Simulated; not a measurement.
# C5H7FO at 3 levels of theory: results, times and hardware

C5H7FO (SMILES C=C(F)C=COC) has 14 atoms, and is taken here as neutral and with spin multiplicity 1. A run at the CCSD(T)/def2-SVP level (133 basis functions) needed 54 s, on 2 threads of an Arm Neoverse V1. Every run below took under a minute.

Neighbour distances: C–F 1.34 Å, C–O 1.33 to 1.40 Å, C–C 1.34 to 1.45 Å, C–H 1.09 to 1.10 Å. Single points, computed with an electronic-structure code. Each run used 2 threads of an Arm Neoverse V1.
- MP2 (def2-TZVPP, 315 functions; 7 frozen orbitals): 16 s; energy −369.10159 hartree, correlation energy −1.29185 hartree
- CCSD(T) (def2-SVP, 133 functions; 7 frozen orbitals): 54 s; energy −368.49986 hartree, correlation energy −1.12141 hartree

No ratio is drawn from the two times, since the runs differ in settings.

Another geometry was used too. Neighbour distances: C–F 1.36 Å, C–O 1.34 to 1.41 Å, C–C 1.33 to 1.44 Å, C–H 1.07 to 1.09 Å. Single point, run with an electronic-structure code. Settings: def2-SVP (133 functions); no search from other starts. r²SCAN-D4 took 0.52 s on 4 threads of an AMD EPYC 9R45 (Zen 5). Result: energy −369.28119 hartree.

The CCSD(T)/def2-SVP run was launched with `dft run input.yaml --threads 2 --pin off --max-ram 5220MiB --events-out events.jsonl --progress --plain --runs-dir runs`.

Each time is the wall time of a single run on a host shared with other jobs, which makes it rough. The times of the program are those of a development build of December 2026. Unless noted, its times include a search for a lower state from other starts. Results belong to these settings; their convergence is not shown here.
